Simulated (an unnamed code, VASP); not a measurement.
# How long does r²SCAN take for BeCl2?

The system is a crystal of composition BeCl2. A run at the r²SCAN level (18 atoms, 4×4×4 k mesh) finished in 23 min in VASP, with 1 MPI rank on an Intel Xeon Platinum 8488C (Sapphire Rapids).

Cell: 18 atoms, space group I-43m, edges of 8.483 Å, angles of 109.5°, 26.11 Å³ per atom. Single point with forces, stress and field gradients, computed with VASP 6.6.1. Settings: plane waves to 580 eV with PAW (Be, Cl); a 4×4×4 k mesh; no spin polarisation. r²SCAN took 23 min with 1 MPI rank on an Intel Xeon Platinum 8488C (Sapphire Rapids). Result: gap 7.43 eV, pressure 0.1 GPa, largest force 0.026 eV/Å.

The time of r²SCAN includes a first step with PBE, which took 4.5 min.

The cell is the same as above. Single point with forces, stress, populations and field gradients, run with the unnamed code. Settings: plane waves to 420 eV with PAW; a 4×4×4 k mesh; no spin polarisation. PBE result: gap 6.62 eV, pressure 0.6 GPa, largest force 0.046 eV/Å.

Each step of the r²SCAN run was launched with `mpirun -np 1 vasp_std > vasp.out`.

Each time is the wall time of a single run on a host shared with other jobs, which makes it rough. Gaps are read on the k mesh, which can miss the band edges. The results hold for the settings shown, and need not be converged.
